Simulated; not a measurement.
# C2H3ClF2Si: results and run times by method

C2H3ClF2Si (SMILES F[SiH](F)C=CCl) has 9 atoms, and is taken here as neutral and with spin multiplicity 1. A run at the CCSD(T)/def2-SVP level (107 basis functions) took 5.7 s, on 2 threads of an Intel Xeon 6975P-C (Granite Rapids). Every run below took under ten seconds.

Neighbour distances include: C–Cl 1.75 Å, Si–F 1.61 Å, Si–C 1.85 Å, C–C 1.34 Å. Single points, computed with an electronic-structure code. Hardware for each run: 2 threads of an Intel Xeon 6975P-C (Granite Rapids).

| Method | Basis | Energy (hartree) | Correlation energy (hartree) | HOMO–LUMO gap (eV) | Dipole (D) | Wall time | Notes |
| --- | --- | --- | --- | --- | --- | --- | --- |
| PBE0 | def2-SVPD (161 functions) | −1026.52239 | – | 6.83 | 1.41 | 2.8 s | also forces |
| MP2 | def2-TZVPP (250 functions) | −1026.18360 | −1.11930 | – | – | 4.2 s | 14 frozen orbitals |
| CCSD(T) | def2-SVP (107 functions) | −1025.36401 | −0.91890 | – | – | 5.7 s | 14 frozen orbitals |

No ratio to PBE0/def2-SVPD is drawn for MP2/def2-TZVPP or CCSD(T)/def2-SVP, since the runs differ in settings.

Another geometry was used too. Neighbour distances include: C–Cl 1.71 Å, Si–F 1.60 Å, Si–C 1.87 Å, C–C 1.32 Å. Single point, computed with an electronic-structure code. Settings: def2-SVP (107 functions); no search from other starts. r²SCAN-D4 took 1.0 s on 2 threads of an Intel Xeon 6975P-C (Granite Rapids). Result: energy −1026.86230 hartree, HOMO–LUMO gap 5.14 eV.

The CCSD(T)/def2-SVP run was launched with `dft run input.yaml --threads 2 --pin off --max-ram 4350MiB --events-out events.jsonl --progress --plain --runs-dir runs`.

Times are wall-clock times, each measured once on a host shared with other jobs, which makes it rough. The program was a development build of December 2026, and later builds may differ in speed. Unless noted, its times include a search for a lower state from other starts. The results hold for the settings shown, and need not be converged.
